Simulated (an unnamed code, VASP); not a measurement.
# How long does r²SCAN take for Sn8O8?

The system is a slab of composition Sn8O8. A relaxation of the atoms at the r²SCAN level (16 atoms, 9×6×1 k mesh) finished in 16 min in the unnamed code, on 2 threads of an Intel Xeon Platinum 8488C (Sapphire Rapids).

Starting cell: 16 atoms, edges of 3.808, 6.233 and 25.551 Å, angles of 90°. Relaxation of the atoms, run with the unnamed code. Further output: fields on a grid. Settings: plane waves to 500 eV with PAW; a 9×6×1 k mesh; no spin polarisation. r²SCAN took 16 min on 2 threads of an Intel Xeon Platinum 8488C (Sapphire Rapids). Result: gap 0.75 eV.

Another structure of this composition: 16 atoms, edges of 3.836, 3.836 and 31.594 Å, angles of 90°. Single point with forces, stress and fields on a grid, computed with VASP 6.6.1. Settings: plane waves to 520 eV with PAW (O, Sn_d); a 9×9×1 k mesh; no spin polarisation; PBE-D3(BJ). Result: gap 0.44 eV, largest force 0.298 eV/Å.

A busy host probably lengthened the run of PBE-D3(BJ).

The r²SCAN run was launched with `dft run input.yaml --threads 2 --pin off --max-ram 5120MiB --backend cpu --events-out ev --progress --plain --runs-dir out`.

Times are wall-clock times, each measured once on a host shared with other jobs, which makes it rough. The times of the unnamed code are those of a development build of December 2026. Gaps lie between the cell's highest filled and lowest empty level on the k mesh. Results belong to these settings; their convergence is not shown here.
